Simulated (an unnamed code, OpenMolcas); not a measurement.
# AlGeH4F at 8 levels of theory: results, times and hardware

AlGeH4F has 7 atoms, and is taken here with a charge of −1 and with spin multiplicity 2. A run at the CCSD(T)/def2-SVPD level (117 basis functions) took 4.7 min in the unnamed code, on 1 thread of an Arm Neoverse V1.

Neighbour distances: Al–Ge 2.47 Å, Al–F 1.65 Å, Ge–H 1.54 Å, Al–H 1.58 Å. Single points, computed with the unnamed code. Settings: def2-SVPD (117 functions); unrestricted. Each one ran with 1 thread of an Arm Neoverse V1.

| Method | Energy (hartree) | Correlation energy (hartree) | Wall time | Notes |
| --- | --- | --- | --- | --- |
| PBE | −2420.78257 | – | 21 s |  |
| SVWN5 | −2416.47174 | – | 12 s |  |
| r²SCAN | −2421.26879 | – | 48 s |  |
| HF | −2418.68984 | – | 20 s |  |
| B3LYP | −2421.41237 | – | 35 s |  |
| PBE0 | −2420.86562 | – | 33 s |  |
| MP2 | −2419.20695 | −0.51711 | 15 s | 15 frozen orbitals |
| CCSD(T) | −2419.24892 | −0.55908 | 4.7 min | 15 frozen orbitals |

No ratio to PBE is drawn for the higher levels, because of different settings or searches for a lower state. The highest filled level lies above zero in at least one run, where the extra charge is then held only by the finite basis. MP2 gives 92 % of the correlation energy of CCSD(T).

The geometry is the same as above. Single points, run with OpenMolcas 26.06. Settings: def2-SVPD (117 functions); unrestricted. Each one ran with 1 thread of an Intel Xeon 6975P-C (Granite Rapids).

| Method | Energy (hartree) |
| --- | --- |
| PBE | −2420.78257 |
| r²SCAN | −2421.26869 |
| HF | −2418.68984 |
| B3LYP | −2421.41237 |

The highest filled level lies above zero in at least one run, where the extra charge is then held only by the finite basis.

The CCSD(T) run was launched with `dft run run.yaml --threads 1 --pin off --max-ram 3480MiB --events-out events.jsonl --progress --plain --runs-dir runs`.

Times are wall-clock times, each measured once on a host shared with other jobs, which makes it rough. The times of the unnamed code are those of a development build of December 2026. Unless noted, its times include a search for a lower state from other starts. Results belong to these settings; their convergence is not shown here.
